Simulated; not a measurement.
# What LDA and r²SCAN cost for BiSe

The system is a crystal of composition BiSe. A run at the r²SCAN level (2 atoms, 10×10×10 k mesh) needed 4.5 s, on 2 threads of an Arm Neoverse V2. Every run below took under ten seconds.

Cell: 2 atoms, space group Pm-3m, edges of 3.712 Å, angles of 90°, 25.57 Å³ per atom. Single points with forces, stress and populations, run with an electronic-structure code. Settings: a 10×10×10 k mesh; no spin polarisation. Each run used 2 threads of an Arm Neoverse V2.
- LDA (plane waves to 420 eV with PAW): 1.8 s; no gap, pressure −4.8 GPa
- PBEsol (plane waves to 420 eV with PAW): 1.7 s; no gap, pressure −3.4 GPa
- r²SCAN (plane waves to 500 eV with PAW; also fields on a grid): 4.5 s; no gap, pressure −1.0 GPa

No ratio to LDA is drawn for r²SCAN, since the runs differ in settings.

The r²SCAN run was launched with `dft run input.yaml --threads 2 --pin off --max-ram 2662MiB --backend cpu --events-out ev --progress --plain --runs-dir out`.

Times are wall-clock times, each measured once on a host shared with other jobs, which makes it rough. The times of the program are those of a development build of December 2026. Results belong to these settings; their convergence is not shown here.
